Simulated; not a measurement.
# How long does HSE06 take for VSi16C16?

The system is a supercell of composition VSi16C16 with a charge of +1 per cell. A run at the HSE06 level (33 atoms, 1×1×1 shifted k mesh) finished in 15 s, on one NVIDIA H100 GPU and 4 threads of an AMD EPYC 7R13 (Zen 3). Every run below took under a minute.

Cell: 33 atoms, edges of 6.156, 6.156 and 10.076 Å, angles of 90°, 90° and 120°, 10.02 Å³ per atom. Single points with forces, populations and analysis of states, computed with an electronic-structure code. Settings: a 1×1×1 shifted k mesh; spin-polarised; symmetry off.
- r²SCAN (plane waves to 500 eV with PAW): 24 s on 4 threads of an AMD EPYC 7R13 (Zen 3); gap 0.88 eV, largest force 0.391 eV/Å, net moment 2.00 μB
- HSE06 (plane waves to 420 eV with PAW): 15 s on one NVIDIA H100 GPU and 4 threads of an AMD EPYC 7R13 (Zen 3); largest force 0.585 eV/Å

No ratio is drawn from the two times, since the runs differ in hardware and settings. At one k point in this cell, the results of HSE06 may be off.

The HSE06 run was launched with `dft run in.yaml --threads 4 --pin off --max-ram 61750MiB --runs-dir r --events-out ev --progress --plain --backend cuda --devices 0, --max-vram 37GiB`.

Each time is the wall time of a single run on a shared host, where other jobs can slow it. Other jobs may have used the GPU too. The program was a development build of December 2026, and later builds may differ in speed. With spin, its times can include a search for a lower state. Gaps lie between the cell's highest filled and lowest empty level on the k mesh. The 1×1×1 mesh is coarse, and a denser one would cost more. Results belong to these settings; their convergence is not shown here.
